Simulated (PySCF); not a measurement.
# The cost of calculations on C4H11NOSi

C4H11NOSi (SMILES O[SiH2]NC1CCC1) has 18 atoms, and is taken here as neutral and with spin multiplicity 1. An NMR calculation at the PBE0/pcSseg-1 level (181 basis functions) finished in 25 s in PySCF, on 1 thread of an Arm Neoverse V2. Every run below took under a minute.

Neighbour distances include: Si–O 1.62 Å, Si–N 1.72 Å, C–N 1.43 Å, C–C 1.54 to 1.55 Å. NMR calculations, run with PySCF 2.14.0 (with in-house routines). Settings: density fitting. Hardware for each run: 1 thread of an Arm Neoverse V2.
- B97-D (6-31++G**, 196 functions; also field gradients and a triplet excitation): 40 s; mean C shielding 159.2 ppm, mean H shielding 29.44 ppm, HOMO–LUMO gap 4.76 eV
- KT2 (pcSseg-1, 181 functions; continuum solvent, methanol): 16 s; mean C shielding 150.6 ppm, mean H shielding 28.94 ppm, HOMO–LUMO gap 5.45 eV
- PBE0 (pcSseg-1, 181 functions; also field gradients and fields on a grid): 25 s; mean C shielding 153.8 ppm, mean H shielding 29.31 ppm, HOMO–LUMO gap 7.69 eV

No ratio to B97-D/6-31++G** is drawn for PBE0/pcSseg-1, since the runs differ in settings.

Each time is the wall time of a single run on a host shared with other jobs, which makes it rough. Results belong to these settings; their convergence is not shown here.
